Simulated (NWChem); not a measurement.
# What PBE and PBE0 cost for C3H5O

C3H5O (SMILES O[C]1CC1) has 9 atoms, and is taken here as neutral and with spin multiplicity 2. A run at the PBE0/def2-SVP level (81 basis functions) finished in 89 s in NWChem, on 1 thread of an Intel Xeon Platinum 8488C (Sapphire Rapids).

Neighbour distances: C–O 1.36 Å, C–C 1.47 to 1.53 Å, O–H 0.97 Å, C–H 1.08 to 1.09 Å. Single points with forces, run with NWChem 7.3.0. Settings: def2-SVP (81 functions); unrestricted. Each run used 1 thread of an Intel Xeon Platinum 8488C (Sapphire Rapids).

| Method | Energy (hartree) | Dipole (D) | Wall time |
| --- | --- | --- | --- |
| PBE | −192.06205 | 1.59 | 91 s |
| HF | −191.13309 | 1.73 | 20 s |
| PBE0 | −192.08007 | 1.64 | 89 s |

On like hardware and at like settings, PBE0 took about as long as PBE.

The PBE0 run was launched with `nwchem calc.nw > calc.out`.

Each time is the wall time of a single run on a host shared with other jobs, which makes it rough. Results belong to these settings; their convergence is not shown here.
